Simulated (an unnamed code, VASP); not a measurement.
# What PBE and HSE06 cost for GaAl3Sb4

The system is a crystal of composition GaAl3Sb4. A run at the HSE06 level (8 atoms, 4×2×2 k mesh) needed 85 s in the unnamed code, on one NVIDIA H100 GPU and 2 threads of an AMD EPYC 7R13 (Zen 3).

Cell: 8 atoms, space group Pmm2, edges of 4.365, 8.723 and 6.160 Å, angles of 90°, 29.32 Å³ per atom. Single points with forces, stress and bands on a path, computed with the unnamed code. Settings: no spin polarisation.

| Method | Basis | k mesh | Gap (eV) | Pressure (GPa) | Largest force (eV/Å) | Wall time | Hardware | Notes |
| --- | --- | --- | --- | --- | --- | --- | --- | --- |
| PBE | PAW, 420 eV | 6×4×4 | 0.76 | 1.4 | 0.059 | 38 s | 2 threads, AMD EPYC 7R13 (Zen 3) | also fields on a grid |
| r²SCAN | PAW, 500 eV | 6×4×4 | 1.07 | 0.0 | 0.002 | 31 s | 2 threads, AMD EPYC 7R13 (Zen 3) | also fields on a grid |
| HSE06 | PAW, 420 eV | 4×2×2 | 1.39 | −0.1 | 0.038 | 85 s | 1 × NVIDIA H100 + 2 threads, AMD EPYC 7R13 (Zen 3) |  |
| PBE0 | PAW, 420 eV | 4×2×2 | 2.00 | −0.2 | 0.028 | 1.7 min | 1 × NVIDIA H100 + 2 threads, AMD EPYC 7R13 (Zen 3) |  |

No ratio to PBE is drawn for r²SCAN, HSE06 or PBE0, since the runs differ in hardware or settings.

Starting cell: 8 atoms, space group Pmm2, edges of 4.404, 8.799 and 6.212 Å, angles of 90°, 30.09 Å³ per atom. Relaxation of cell and atoms, run with VASP 6.6.1. Settings: plane waves to 550 eV with PAW (Al, Ga_d, Sb); a 6×4×4 k mesh; no spin polarisation. r²SCAN result: relaxed volume 29.40 Å³/atom, gap 1.05 eV.

Each step of the r²SCAN (VASP) run was launched with `mpirun -np 1 vasp_std > vasp.out`.

Each time is the wall time of a single run on a host shared with other jobs, which makes it rough. Other jobs may have used the GPU too. The unnamed code was a development build of December 2026, and later builds may differ in speed. Gaps are read on the k mesh, which can miss the band edges. Results belong to these settings; their convergence is not shown here.
